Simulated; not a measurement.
# C2H3FSi at 6 levels of theory: results, times and hardware

C2H3FSi has 7 atoms, and is taken here as neutral and with spin multiplicity 1. A run at the CCSD(T)/def2-TZVPP level (177 basis functions) took 39 s, on 2 threads of an Arm Neoverse V2. Every run below took under a minute.

Neighbour distances: Si–F 1.62 Å, C–C 1.20 Å, Si–H 1.54 Å, C–H 1.06 to 1.07 Å. No bond of normal length joins SiHF and C2H2, which come within 2.26 Å. Single points, computed with an electronic-structure code. Settings: def2-TZVPP (177 functions). Hardware for each run: 2 threads of an Arm Neoverse V2.
- PBE-D4: 1.4 s; energy −466.99688 hartree
- r²SCAN-D4: 3.2 s; energy −467.22092 hartree
- B3LYP-D4: 2.0 s; energy −467.38212 hartree
- PBE0-D4: 1.9 s; energy −467.02530 hartree, HOMO–LUMO gap 4.33 eV
- ωB97M-V: 6.5 s; energy −467.27239 hartree
- CCSD(T) (8 frozen orbitals): 39 s; energy −466.58303 hartree, correlation energy −0.71972 hartree

On like hardware and at like settings, r²SCAN-D4 took about 2.4 times as long as PBE-D4, ωB97M-V about 4.8 times and CCSD(T) about 29 times.

The CCSD(T) run was launched with `dft run in.yaml --threads 2 --pin off --events-out ev --progress --plain --max-ram 4352MiB`.

Each time is the wall time of a single run on a shared host, where other jobs can slow it. The program was a development build of December 2026, and later builds may differ in speed. Unless noted, its times include a search for a lower state from other starts. The results hold for the settings shown, and need not be converged.
